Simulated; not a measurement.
# The cost of calculations on Zn47CO48

The system is a supercell of composition Zn47CO48 with a charge of +1 per cell. A run at the HSE06 level (96 atoms, 1×1×1 k mesh) took 65 s, on one NVIDIA H100 GPU and 4 threads of an AMD EPYC 7R13 (Zen 3), building on an earlier run. Every run below took under five minutes.

Cell: 96 atoms, edges of 11.362, 11.362 and 10.588 Å, angles of 90°, 90° and 120°, 12.33 Å³ per atom. Single points with forces, computed with an electronic-structure code. Settings: a 1×1×1 k mesh; spin-polarised; total moment held. Each run used one NVIDIA H100 GPU and 4 threads of an AMD EPYC 7R13 (Zen 3).
- PBE (plane waves to 420 eV with PAW (an earlier set); started from an earlier run): 3.3 s; gap 0.04 eV, largest force 0.004 eV/Å, net moment 1.00 μB
- r²SCAN (plane waves to 500 eV with PAW (an earlier set)): 4.3 s; gap 0.04 eV, largest force 0.139 eV/Å, net moment 1.00 μB
- HSE06 (plane waves to 420 eV with PAW (an earlier set); started from an earlier run; also populations, field gradients and analysis of states): 65 s; gap 0.24 eV, largest force 0.503 eV/Å, net moment 1.00 μB

No ratio to PBE is drawn for r²SCAN or HSE06, since the runs differ in settings. The gap is 0.20 eV wider with HSE06 than with PBE. At one k point in this cell, the results of HSE06 may be off.

Each time is the wall time of a single run on a host shared with other jobs, which makes it rough. Other jobs may have used the GPU too. The times of the program are those of a development build of December 2026. With spin, its times can include a search for a lower state. Gaps lie between the cell's highest filled and lowest empty level on the k mesh. The results hold for the settings shown, and need not be converged.
